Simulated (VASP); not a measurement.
# Timings for MgF2: PBE and r²SCAN

The system is a periodic cell of composition MgF2. A run at the r²SCAN level (6 atoms, 2×2×3 k mesh) took 49 s in VASP, with 1 MPI rank on an Intel Xeon. Every run below took under a minute.

Cell: 6 atoms, edges of 4.620, 4.620 and 3.050 Å, angles of 90°, 10.85 Å³ per atom. Single points with forces and stress, run with VASP 6.6.1. Settings: a 2×2×3 k mesh; no spin polarisation. Hardware for each run: 1 MPI rank on an Intel Xeon.

| Method | Basis | Gap (eV) | Pressure (GPa) | Largest force (eV/Å) | Wall time |
| --- | --- | --- | --- | --- | --- |
| PBE | PAW (F, Mg), 600 eV | 7.11 | 3.8 | 0.166 | 10 s |
| r²SCAN | PAW (F, Mg), 660 eV | 8.02 | −1.5 | 0.194 | 49 s |

No ratio is drawn from the two times, since the runs differ in settings. The time of r²SCAN includes a first step with PBE, which took 11 s.

Each step of the r²SCAN run was launched with `mpirun -np 1 vasp_std > vasp.out`.

Times are wall-clock times, each measured once on a host shared with other jobs, which makes it rough. Gaps are read on the k mesh, which can miss the band edges. The results hold for the settings shown, and need not be converged.
